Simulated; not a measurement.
# Cs3AgO2: results and run times by method

The system is a crystal of composition Cs3AgO2. A run at the r²SCAN level (6 atoms, 6×6×6 k mesh) took 3.9 min, on 1 thread of an AMD EPYC 7B13 (Zen 3). Every run below took under five minutes.

Cell: 6 atoms, space group R-3m, edges of 7.581 Å, angles of 78.4°, 68.71 Å³ per atom. Single points with forces, stress, bands on a path, DOS, Bader charges, populations and fields on a grid, run with an electronic-structure code. Settings: a 6×6×6 k mesh; no spin polarisation. Each run used 1 thread of an AMD EPYC 7B13 (Zen 3).

| Method | Basis | Gap (eV) | Pressure (GPa) | Largest force (eV/Å) | Wall time |
| --- | --- | --- | --- | --- | --- |
| PBE | PAW, 420 eV | none | 0.0 | 0.007 | 2.5 min |
| r²SCAN | PAW, 500 eV | 0.48 | −0.2 | 0.173 | 3.9 min |

No ratio is drawn from the two times, since the runs differ in settings.

The r²SCAN run was launched with `dft run input.yaml --threads 1 --pin off --max-ram 2560MiB --backend cpu --events-out ev --progress --plain --runs-dir out`.

Each time is the wall time of a single run on a shared host, where other jobs can slow it. The program was a development build of December 2026, and later builds may differ in speed. Gaps are read on the k mesh, which can miss the band edges. Results belong to these settings; their convergence is not shown here.
